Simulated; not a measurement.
# What HF and r²SCAN cost for AlBSiNH6

AlBSiNH6 (SMILES B[NH][Al+][SiH3]) has 10 atoms, and is taken here with a charge of +1 and with spin multiplicity 1. A run at the r²SCAN-D4/def2-SVP level (94 basis functions) took 0.78 s, on 2 threads of an Intel Xeon 6975P-C (Granite Rapids).

Neighbour distances include: Al–Si 2.44 Å, Al–N 1.78 Å, B–N 1.44 Å, Si–H 1.48 Å. Single points, run with an electronic-structure code. Each one ran with 2 threads of an Intel Xeon 6975P-C (Granite Rapids).
- r²SCAN-D4 (def2-SVP, 94 functions; no search from other starts): 0.78 s; energy −614.56151 hartree, HOMO–LUMO gap 4.69 eV
- HF (STO-3G, 34 functions): 0.10 s; energy −606.15460 hartree

No ratio is drawn from the two times, since the runs differ in settings.

The r²SCAN-D4/def2-SVP run was launched with `dft run input.yaml --threads 2 --pin off --max-ram 4350MiB --events-out events.jsonl --progress --plain --runs-dir runs`.

Each time is the wall time of a single run on a host shared with other jobs, which makes it rough. The program was a development build of December 2026, and later builds may differ in speed. Unless noted, its times include a search for a lower state from other starts. Results belong to these settings; their convergence is not shown here.
